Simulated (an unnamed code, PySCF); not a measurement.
How long does PBE0 take for C3H7GeNO?

C3H7GeNO (SMILES N=CC=C[O][GeH3]) has 13 atoms, and is taken here as neutral and with spin multiplicity 1. A TDDFT calculation at the PBE0/def2-SVPD level (197 basis functions) needed 23 s in PySCF, on 1 thread of an Intel Xeon 6975P-C (Granite Rapids).

Neighbour distances include: Ge–O 1.78 Å, C–O 1.34 Å, C–N 1.26 Å, C–C 1.34 to 1.45 Å. Single points, computed with the unnamed code. Each one ran with 4 threads of an Arm Neoverse V2.

Method     Basis                     Energy (hartree)  Notes
r²SCAN-D4  def2-SVP (137 functions)  −2324.88065       no search from other starts
HF         STO-3G (50 functions)     −2295.57247

Neighbour distances include: Ge–O 1.78 Å, C–O 1.34 Å, C–N 1.26 Å, C–C 1.34 to 1.45 Å. TDDFT calculation with polarisability, computed with PySCF 2.14.0 (with in-house routines). Settings: def2-SVPD (197 functions); density fitting. PBE0 (6 singlets and 2 triplets) took 23 s on 1 thread of an Intel Xeon 6975P-C (Granite Rapids). Result: lowest singlet excitation 4.79 eV, HOMO–LUMO gap 6.12 eV.

The r²SCAN-D4/def2-SVP run was launched with:
    dft run input.yaml --threads 4 --pin off --max-ram 7830MiB --events-out events.jsonl --progress --plain --runs-dir runs

Each time is the wall time of a single run on a shared host, where other jobs can slow it. The unnamed code was a development build of December 2026. Results belong to these settings; their convergence is not shown here.
